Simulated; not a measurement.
# B4N4 at 8 levels of theory: results, times and hardware

B4N4 has 8 atoms, and is taken here with a charge of +1 and with spin multiplicity 2. A run at the CCSD(T)/def2-SVP level (112 basis functions) needed 31 s, on 4 threads of an Arm Neoverse V2, building on an earlier run.

Neighbour distances: N–N 1.28 Å, B–N 1.28 to 1.41 Å, B–B 1.63 Å. Single points, run with an electronic-structure code. Settings: unrestricted; no search from other starts; started from an earlier run. Hardware for each run: 4 threads of an Arm Neoverse V2.

| Method | Basis | Energy (hartree) | Correlation energy (hartree) | Wall time | Notes |
| --- | --- | --- | --- | --- | --- |
| LDA | def2-TZVP (248 functions) | −315.38579 | – | 2.1 s |  |
| PBE-D4 | def2-TZVP (248 functions) | −317.82623 | – | 3.9 s | also forces |
| r²SCAN-D4 | def2-TZVP (248 functions) | −318.03471 | – | 8.0 s |  |
| PBE0-D4 | def2-TZVP (248 functions) | −317.82381 | – | 6.5 s |  |
| ωB97M-V | def2-TZVP (248 functions) | −318.12492 | – | 22 s |  |
| ωB97X-V | def2-TZVP (248 functions) | −318.10187 | – | 32 s |  |
| MP2 | def2-TZVP (248 functions) | −317.40694 | −1.03984 | 7.0 s | 8 frozen orbitals |
| CCSD(T) | def2-SVP (112 functions) | −316.96120 | −0.95055 | 31 s | 8 frozen orbitals |

No ratio to PBE-D4/def2-TZVP is drawn for the higher levels, since the runs differ in settings. ⟨S²⟩ of the unrestricted determinant reaches 1.11, against 0.75 for a pure spin state.

The CCSD(T)/def2-SVP run was launched with `dft run in.yaml --threads 4 --pin off --events-out ev --progress --plain --max-ram 4787MiB`.

Each time is the wall time of a single run on a shared host, where other jobs can slow it. The program was a development build of December 2026, and later builds may differ in speed. Results belong to these settings; their convergence is not shown here.
